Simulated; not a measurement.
# Timings for GeSiNH5F: r²SCAN, CCSD(T) and more

GeSiNH5F (SMILES [F][Ge][NH2+][SiH3]) has 9 atoms, and is taken here with a charge of +1 and with spin multiplicity 1. A run at the CCSD(T)/def2-SVP level (103 basis functions) took 7.2 s, on 2 threads of an Intel Xeon Platinum 8488C (Sapphire Rapids). Every run below took under ten seconds.

Neighbour distances include: Ge–F 1.74 Å, Ge–N 2.13 Å, Si–N 1.89 Å, Si–H 1.48 Å. Single points, computed with an electronic-structure code. Each one ran with 2 threads of an Intel Xeon Platinum 8488C (Sapphire Rapids).
- MP2 (def2-TZVPP, 222 functions; 16 frozen orbitals): 4.8 s; energy −2521.82660 hartree, correlation energy −0.81202 hartree
- CCSD(T) (def2-SVP, 103 functions; 16 frozen orbitals): 7.2 s; energy −2521.16514 hartree, correlation energy −0.71592 hartree

No ratio is drawn from the two times, since the runs differ in settings.

Another geometry was used too. Neighbour distances include: Ge–F 1.76 Å, Ge–N 2.10 Å, Si–N 1.89 Å, Si–H 1.46 to 1.47 Å. Single point, computed with an electronic-structure code. Settings: def2-SVP (103 functions); no search from other starts. r²SCAN-D4 took 1.4 s on 2 threads of an Intel Xeon Platinum 8488C (Sapphire Rapids). Result: energy −2523.31807 hartree, HOMO–LUMO gap 4.21 eV.

The CCSD(T)/def2-SVP run was launched with `dft run input.yaml --threads 2 --pin off --max-ram 4350MiB --events-out events.jsonl --progress --plain --runs-dir runs`.

Each time is the wall time of a single run on a host shared with other jobs, which makes it rough. The program was a development build of December 2026, and later builds may differ in speed. Unless noted, its times include a search for a lower state from other starts. The results hold for the settings shown, and need not be converged.
